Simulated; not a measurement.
# C4H8BrF: results and run times by method

C4H8BrF (SMILES CC(F)C(C)Br) has 14 atoms, and is taken here as neutral and with spin multiplicity 1. A run at the CCSD(T)/def2-SVP level (142 basis functions) finished in 28 s, on 4 threads of an Arm Neoverse V2. Every run below took under a minute.

Neighbour distances: C–Br 1.98 Å, C–F 1.40 Å, C–C 1.51 to 1.53 Å, C–H 1.10 Å. Single points, computed with an electronic-structure code. Each one ran with 4 threads of an Arm Neoverse V2.
- MP2 (def2-TZVPP, 315 functions; 14 frozen orbitals): 6.9 s; energy −2829.31675 hartree, correlation energy −1.22344 hartree
- CCSD(T) (def2-SVP, 142 functions; 14 frozen orbitals): 28 s; energy −2828.55052 hartree, correlation energy −1.06910 hartree

No ratio is drawn from the two times, since the runs differ in settings.

Another geometry was used too. Neighbour distances: C–Br 1.97 Å, C–F 1.38 Å, C–C 1.52 to 1.53 Å, C–H 1.09 to 1.10 Å. Single point, computed with an electronic-structure code. Settings: def2-SVP (142 functions); no search from other starts. r²SCAN-D4 took 1.6 s on 4 threads of an Arm Neoverse V2. Result: energy −2830.59400 hartree.

The CCSD(T)/def2-SVP run was launched with `dft run input.yaml --threads 4 --pin off --max-ram 7830MiB --events-out events.jsonl --progress --plain --runs-dir runs`.

Each time is the wall time of a single run on a host shared with other jobs, which makes it rough. The program was a development build of December 2026, and later builds may differ in speed. Unless noted, its times include a search for a lower state from other starts. Results belong to these settings; their convergence is not shown here.
